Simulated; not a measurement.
# The cost of calculations on C7H10

C7H10 (SMILES CC1=CC(C)C=C1) has 17 atoms, and is taken here as neutral and with spin multiplicity 1. A run at the CCSD(T)/def2-SVP level (148 basis functions) finished in 67 s, on 2 threads of an Arm Neoverse V2.

Neighbour distances: C–C 1.35 to 1.54 Å, C–H 1.09 to 1.11 Å. Single points, computed with an electronic-structure code. Hardware for each run: 2 threads of an Arm Neoverse V2.
- MP2 (def2-TZVPP, 357 functions; 7 frozen orbitals): 21 s; energy −272.11888 hartree, correlation energy −1.15517 hartree
- CCSD(T) (def2-SVP, 148 functions; 7 frozen orbitals): 67 s; energy −271.73066 hartree, correlation energy −1.05946 hartree

No ratio is drawn from the two times, since the runs differ in settings.

Another geometry was used too. Neighbour distances: C–C 1.34 to 1.53 Å, C–H 1.07 to 1.10 Å. Single point, computed with an electronic-structure code. Settings: def2-SVP (148 functions); no search from other starts. r²SCAN-D4 took 3.9 s on 2 threads of an Arm Neoverse V2. Result: energy −272.36519 hartree, HOMO–LUMO gap 4.16 eV.

The CCSD(T)/def2-SVP run was launched with `dft run input.yaml --threads 2 --pin off --max-ram 5220MiB --events-out events.jsonl --progress --plain --runs-dir runs`.

Each time is the wall time of a single run on a host shared with other jobs, which makes it rough. The times of the program are those of a development build of December 2026. Unless noted, its times include a search for a lower state from other starts. The results hold for the settings shown, and need not be converged.
